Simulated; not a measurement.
# CH5NO: results and run times by method

CH5NO (SMILES CON) has 8 atoms, and is taken here as neutral and with spin multiplicity 1. A run at the CCSD(T)/cc-pV(Q+d)Z level (315 basis functions) took 12 s, on one NVIDIA H100 GPU and 2 threads of an AMD EPYC 7R13 (Zen 3).

Neighbour distances: N–O 1.42 Å, C–O 1.41 Å, N–H 1.02 Å, C–H 1.09 to 1.10 Å. Single points, computed with an electronic-structure code.

| Method | Basis | Energy (hartree) | Correlation energy (hartree) | HOMO–LUMO gap (eV) | Dipole (D) | Wall time | Hardware | Notes |
| --- | --- | --- | --- | --- | --- | --- | --- | --- |
| BLYP-D4 | def2-TZVPP (163 functions) | −171.04863 | – | 6.02 | – | 1.5 s | 2 threads, AMD EPYC 7R13 (Zen 3) |  |
| revPBE-D4 | def2-TZVPP (163 functions) | −171.05361 | – | 6.15 | – | 1.5 s | 2 threads, AMD EPYC 7R13 (Zen 3) |  |
| B97M-V | def2-TZVPP (163 functions) | −171.05611 | – | 6.93 | – | 4.5 s | 2 threads, AMD EPYC 7R13 (Zen 3) |  |
| r²SCAN-D4 | def2-TZVPP (163 functions) | −170.99645 | – | 7.40 | 0.51 | 2.7 s | 2 threads, AMD EPYC 7R13 (Zen 3) | also forces |
| CAM-B3LYP-D4 | def2-TZVPP (163 functions) | −171.02425 | – | 10.83 | – | 1.9 s | 2 threads, AMD EPYC 7R13 (Zen 3) |  |
| HSE06-D4 | def2-TZVPP (163 functions) | −170.89117 | – | 7.83 | – | 2.0 s | 2 threads, AMD EPYC 7R13 (Zen 3) |  |
| PBE0-D4 | def2-TZVPP (163 functions) | −170.90009 | – | 8.61 | – | 1.9 s | 2 threads, AMD EPYC 7R13 (Zen 3) |  |
| PBE-QIDH | def2-TZVPP (163 functions) | −170.87121 | – | – | – | 2.9 s | 2 threads, AMD EPYC 7R13 (Zen 3) | 3 frozen orbitals |
| RPA@PBE | def2-TZVPP (163 functions) | −171.07318 | −1.01877 | – | – | 2.7 s | 2 threads, AMD EPYC 7R13 (Zen 3) | 3 frozen orbitals |
| CCSD(T) | def2-TZVPP (163 functions) | −170.76919 | −0.68257 | – | – | 3.1 s | 1 × NVIDIA H100 + 2 threads, AMD EPYC 7R13 (Zen 3) | 3 frozen orbitals |
| CCSD(T) | cc-pV(Q+d)Z (315 functions) | −170.81802 | −0.72572 | – | – | 12 s | 1 × NVIDIA H100 + 2 threads, AMD EPYC 7R13 (Zen 3) | 3 frozen orbitals |

With matching settings and hardware, PBE-QIDH/def2-TZVPP took about 0.63 times as long as B97M-V/def2-TZVPP, and RPA@PBE/def2-TZVPP about 0.59 times. A ratio under one can come from fewer iterations or a quieter host. No ratio to B97M-V/def2-TZVPP is drawn for the other higher levels, because of different hardware or settings or possibly different loads on the hosts.

The CCSD(T)/cc-pV(Q+d)Z run was launched with `dft run in.yaml --threads 2 --pin off --events-out ev --progress --plain --max-ram 32768MiB --backend cuda --devices 0, --max-vram 18GiB`.

Each time is the wall time of a single run on a shared host, where other jobs can slow it. Other jobs may have used the GPU too. The times of the program are those of a development build of December 2026. Unless noted, its times include a search for a lower state from other starts. Results belong to these settings; their convergence is not shown here.
